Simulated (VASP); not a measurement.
# What PBE and r²SCAN cost for LaTi14Si32

The system is a supercell of composition LaTi14Si32. A run at the r²SCAN level (47 atoms, 2×2×2 k mesh) took 1.8 h in VASP, with 1 MPI rank on an AMD EPYC (Zen 5).

Cell: 47 atoms, edges of 9.568, 9.568 and 9.814 Å, angles of 104.3°, 104.3° and 119.7°, 14.48 Å³ per atom. Single points with forces and stress, run with VASP 6.6.1. Settings: a 2×2×2 k mesh; no spin polarisation. Each one ran with 1 MPI rank on an AMD EPYC (Zen 5).

| Method | Basis | Gap (eV) | Pressure (GPa) | Largest force (eV/Å) | Wall time | Notes |
| --- | --- | --- | --- | --- | --- | --- |
| LDA | PAW (La, Si, Ti_sv), 400 eV | none | −2.6 | 0.143 | 27 min |  |
| PBE | PAW (La, Si, Ti_sv), 400 eV | none | 4.0 | 0.030 | 31 min | also fields on a grid |
| r²SCAN | PAW (La, Si, Ti_sv), 440 eV | none | 2.4 | 0.290 | 1.8 h |  |

No ratio to PBE is drawn for r²SCAN, since the runs differ in settings. The time of r²SCAN includes a first step with PBE, which took 37 min.

Each step of the r²SCAN run was launched with `mpirun -np 1 vasp_std > vasp.out`.

Times are wall-clock times, each measured once on a shared host, where other jobs can slow it. Results belong to these settings; their convergence is not shown here.
